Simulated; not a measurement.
# ZrH4O3ClF at 2 levels of theory: results, times and hardware

ZrH4O3ClF has 10 atoms, and is taken here as neutral and with spin multiplicity 1. A geometry optimisation at the PBE0/def2-SVP level (125 basis functions) finished in 85 s, on 4 threads of an Arm Neoverse V1.

Neighbour distances at the start: Zr–Cl 2.37 Å, Zr–O 1.90 to 2.03 Å, F–H 0.93 Å, O–H 0.96 Å. No bond of normal length joins ZrH3O3Cl and HF, which come within 2.20 Å. Geometry optimisation, run with an electronic-structure code. Settings: def2-SVP (125 functions); core potential. PBE0 took 85 s on 4 threads of an Arm Neoverse V1. Result: energy −834.59833 hartree, dipole 1.79 D.

Neighbour distances at the start: Zr–Cl 2.50 Å, Zr–O 1.93 Å, F–H 0.93 Å, O–H 0.97 Å. No bond of normal length joins ZrH3O3Cl and HF, which come within 2.56 Å. Geometry optimisation, computed with an electronic-structure code. Settings: def2-SVP (125 functions); core potential. BLYP-D4 took 30 s on 4 threads of an Arm Neoverse V1. Result: energy −835.00668 hartree, dipole 2.76 D.

The PBE0 run was launched with `dft run input.yaml --threads 4 --pin off --max-ram 5120MiB --backend cpu --events-out ev --progress --plain --runs-dir out`.

Times are wall-clock times, each measured once on a shared host, where other jobs can slow it. The times of the program are those of a development build of December 2026. Unless noted, its times include a search for a lower state from other starts. The results hold for the settings shown, and need not be converged.
